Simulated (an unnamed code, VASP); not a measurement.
Ga4Ge8P4 at 3 levels of theory: results, times and hardware

The system is an interface cell of composition Ga4Ge8P4. A run at the HSE06 level (16 atoms, 6×4×2 k mesh) finished in 2.1 min in the unnamed code, on one NVIDIA H100 GPU and 2 threads of an AMD EPYC 7R13 (Zen 3).

Cell: 16 atoms, edges of 3.894, 5.507 and 16.038 Å, angles of 90°. Single points, computed with the unnamed code. Settings: no spin polarisation. Each one ran with one NVIDIA H100 GPU and 2 threads of an AMD EPYC 7R13 (Zen 3).

Method  Basis                         k mesh  Gap (eV)  Largest force (eV/Å)  Wall time  Notes
r²SCAN  PAW (an earlier set), 500 eV  6×6×2   0.48      0.073                 38 s       also forces
HSE06   PAW (an earlier set), 420 eV  6×4×2   0.84      –                     2.1 min

No cost ratio is given, since the runs differ in settings.

Another structure of this composition: 16 atoms, edges of 4.074, 5.762 and 15.777 Å, angles of 90°. Single points with forces and stress, run with VASP 6.6.1. Settings: a 6×6×2 k mesh; no spin polarisation. Each one ran with 1 MPI rank on an Intel Xeon.

Method  Basis                        Gap (eV)  Largest force (eV/Å)  Notes
PBE     PAW (Ga_d, Ge_d, P), 410 eV  none      0.015                 also fields on a grid
r²SCAN  PAW (Ga_d, Ge_d, P), 450 eV  0.36      0.063

Each step of the r²SCAN (VASP) run was launched with:
    mpirun -np 1 vasp_std > vasp.out

Each time is the wall time of a single run on a shared host, where other jobs can slow it. Other jobs may have used the GPU too. The unnamed code was a development build of December 2026, and later builds may differ in speed. Gaps lie between the cell's highest filled and lowest empty level on the k mesh. The results hold for the settings shown, and need not be converged.
